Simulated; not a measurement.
# How long does CCSD(T) take for Be2F3?

Be2F3 has 5 atoms, and is taken here with a charge of +1 and with spin multiplicity 1. A run at the CCSD(T)/def2-TZVPP level (131 basis functions) needed 14 s, on 4 threads of an Arm Neoverse V1, building on an earlier run.

Neighbour distances: Be–F 1.39 to 1.58 Å, Be–Be 2.21 Å. Single points, computed with an electronic-structure code. Settings: no search from other starts; started from an earlier run. Each one ran with 4 threads of an Arm Neoverse V1.

| Method | Basis | Energy (hartree) | Correlation energy (hartree) | HOMO–LUMO gap (eV) | Wall time | Notes |
| --- | --- | --- | --- | --- | --- | --- |
| PBE-D4 | def2-TZVP (131 functions) | −328.72055 | – | 2.20 | 0.70 s |  |
| r²SCAN-D4 | def2-TZVP (131 functions) | −328.93075 | – | 3.54 | 1.4 s |  |
| PBE0-D4 | def2-TZVP (131 functions) | −328.72779 | – | 5.03 | 0.90 s |  |
| CCSD(T) | def2-TZVPP (131 functions) | −328.57162 | −0.90732 | – | 14 s | 3 frozen orbitals |

No ratio to PBE-D4/def2-TZVP is drawn for r²SCAN-D4/def2-TZVP, PBE0-D4/def2-TZVP or CCSD(T)/def2-TZVPP, because of different settings or a start from an earlier run.

The CCSD(T)/def2-TZVPP run was launched with `dft run in.yaml --threads 4 --pin off --events-out ev --progress --plain --max-ram 3916MiB`.

Times are wall-clock times, each measured once on a shared host, where other jobs can slow it. The program was a development build of December 2026, and later builds may differ in speed. The results hold for the settings shown, and need not be converged.
